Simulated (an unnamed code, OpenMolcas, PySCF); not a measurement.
# C5H11Cl: results and run times by method

C5H11Cl (SMILES CCCCCCl) has 17 atoms, and is taken here as neutral and with spin multiplicity 1. A run at the CCSD(T)/def2-TZVPP level (351 basis functions) needed 13 s in the unnamed code, on one NVIDIA H100 GPU and 2 threads of an AMD EPYC 7R13 (Zen 3).

Neighbour distances: C–Cl 1.79 Å, C–C 1.51 to 1.52 Å, C–H 1.09 to 1.10 Å. Single points, computed with the unnamed code. Each one ran with one NVIDIA H100 GPU and 2 threads of an AMD EPYC 7R13 (Zen 3).

| Method | Basis | Energy (hartree) | Correlation energy (hartree) | HOMO–LUMO gap (eV) | Dipole (D) | Wall time | Notes |
| --- | --- | --- | --- | --- | --- | --- | --- |
| LDA | def2-TZVPP (351 functions) | −654.08083 | – | 6.59 | – | 2.1 s |  |
| BLYP-D4 | def2-TZVPP (351 functions) | −657.34914 | – | 6.65 | – | 2.6 s |  |
| B97M-V | def2-TZVPP (351 functions) | −657.33936 | – | 7.45 | – | 4.7 s |  |
| r²SCAN-D4 | def2-TZVPP (351 functions) | −657.29728 | – | 7.36 | 2.07 | 3.6 s | also forces |
| HSE06-D4 | def2-TZVPP (351 functions) | −657.04454 | – | 8.39 | – | 5.5 s |  |
| PBE0-D4 | def2-TZVPP (351 functions) | −657.06591 | – | 9.18 | – | 3.6 s |  |
| r²SCANh-D4 | def2-TZVPP (351 functions) | −657.29073 | – | 8.29 | – | 2.4 s |  |
| PBE-QIDH | def2-TZVPP (351 functions) | −656.94867 | – | – | – | 3.1 s | 10 frozen orbitals |
| MP2 | def2-QZVPP (685 functions) | −656.50494 | −1.14414 | – | – | 6.5 s | 10 frozen orbitals |
| RPA@PBE | def2-TZVPP (351 functions) | −657.07997 | −1.79923 | – | – | 4.5 s | 10 frozen orbitals |
| CCSD(T) | def2-TZVPP (351 functions) | −656.52533 | −1.18661 | – | – | 13 s | 10 frozen orbitals |

No ratio to LDA/def2-TZVPP is drawn for the higher levels, because of different settings or a GPU on a shared host.

Another geometry was used too. Neighbour distances: C–Cl 1.79 Å, C–C 1.52 to 1.53 Å, C–H 1.09 Å. Single points, run with PySCF 2.14.0. Settings: 6-31G* (110 functions).

| Method | Energy (hartree) | Correlation energy (hartree) | HOMO–LUMO gap (eV) | Dipole (D) | Hardware | Notes |
| --- | --- | --- | --- | --- | --- | --- |
| PBE | −656.85943 | – | 6.88 | 2.06 | 1 thread, Arm Neoverse V2 |  |
| r²SCAN | −657.17597 | – | 7.50 | 2.16 | 1 thread, Arm Neoverse V2 |  |
| B3LYP | −657.35872 | – | 8.94 | 2.09 | 1 thread, Intel Xeon at 2.7 GHz |  |
| B2PLYP | −656.92505 | – | – | – | 1 thread, Intel Xeon at 2.7 GHz | 10 frozen orbitals |
| CCSD(T) | −656.11007 | −0.87847 | – | – | 1 thread, Arm Neoverse V2 | 10 frozen orbitals |

The geometry is the same as just above. Single points, run with OpenMolcas 26.06. Each one ran with 1 thread of an Arm Neoverse V1.

| Method | Basis | Energy (hartree) | Correlation energy (hartree) | HOMO–LUMO gap (eV) | Dipole (D) | Notes |
| --- | --- | --- | --- | --- | --- | --- |
| SVWN | 6-311++G** (217 functions) | −655.20400 | – | 6.42 | 2.09 | RICD fitting |
| MP2 | ANO-RCC-VDZP (143 functions) | −657.70851 | −0.88630 | – | – | 10 frozen orbitals; DKH2 |

The CCSD(T)/def2-TZVPP run was launched with `dft run in.yaml --threads 2 --pin off --events-out ev --progress --plain --max-ram 22528MiB --backend cuda --devices 0, --max-vram 18GiB`.

Times are wall-clock times, each measured once on a host shared with other jobs, which makes it rough. Other jobs may have used the GPU too. The times of the unnamed code are those of a development build of December 2026. Unless noted, its times include a search for a lower state from other starts. Results belong to these settings; their convergence is not shown here.
